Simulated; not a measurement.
# CHBrLiSi: results and run times by method

CHBrLiSi has 5 atoms, and is taken here with a charge of +1 and with spin multiplicity 1. A run at the CCSD(T)/def2-TZVPP level (154 basis functions) finished in 2.1 min, on 1 thread of an AMD EPYC (Zen 3). Every run below took under five minutes.

Neighbour distances include: Si–Br 2.71 Å, C–Br 2.00 Å, Li–Br 2.57 Å, Si–C 1.75 Å. Single points, run with an electronic-structure code. Hardware for each run: 1 thread of an AMD EPYC (Zen 3).

| Method | Basis | Energy (hartree) | Correlation energy (hartree) | HOMO–LUMO gap (eV) | Wall time | Notes |
| --- | --- | --- | --- | --- | --- | --- |
| PBE0 | def2-TZVPD (163 functions) | −2909.13280 | – | 4.64 | 19 s | also forces |
| CCSD(T) | def2-TZVPP (154 functions) | −2907.62288 | −0.61449 | – | 2.1 min | 15 frozen orbitals |

No cost ratio is given, since the runs differ in settings.

The CCSD(T)/def2-TZVPP run was launched with `dft run input.yaml --threads 1 --pin off --max-ram 2610MiB --events-out events.jsonl --progress --plain --runs-dir runs`.

Each time is the wall time of a single run on a shared host, where other jobs can slow it. The times of the program are those of a development build of December 2026. Unless noted, its times include a search for a lower state from other starts. Results belong to these settings; their convergence is not shown here.
